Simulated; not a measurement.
Ge2N2H6: results and run times by method

Ge2N2H6 has 10 atoms, and is taken here as neutral and with spin multiplicity 3, which need not be its ground state. A run at the PBE0-D4/def2-TZVP level (194 basis functions) took 16 s, on 4 threads of an Arm Neoverse V2. Every run below took under a minute.

Neighbour distances: Ge–Ge 2.73 Å, Ge–N 1.86 Å, Ge–H 1.55 Å, N–H 1.02 Å. Single points, run with an electronic-structure code. Settings: def2-TZVP (194 functions); unrestricted; no search from other starts. Hardware for each run: 4 threads of an Arm Neoverse V2.

Method     Energy (hartree)  Wall time  Notes
PBE-D4     −4266.26667       3.4 s      started from an earlier run
r²SCAN-D4  −4266.94496       10 s       started from an earlier run
PBE0-D4    −4266.36311       16 s

No ratio to PBE-D4 is drawn for r²SCAN-D4 or PBE0-D4, because of different settings or a start from an earlier run.

The PBE0-D4 run was launched with:
    dft run in.yaml --threads 4 --pin off --events-out ev --progress --plain --max-ram 3916MiB

Each time is the wall time of a single run on a shared host, where other jobs can slow it. The program was a development build of December 2026, and later builds may differ in speed. The results hold for the settings shown, and need not be converged.
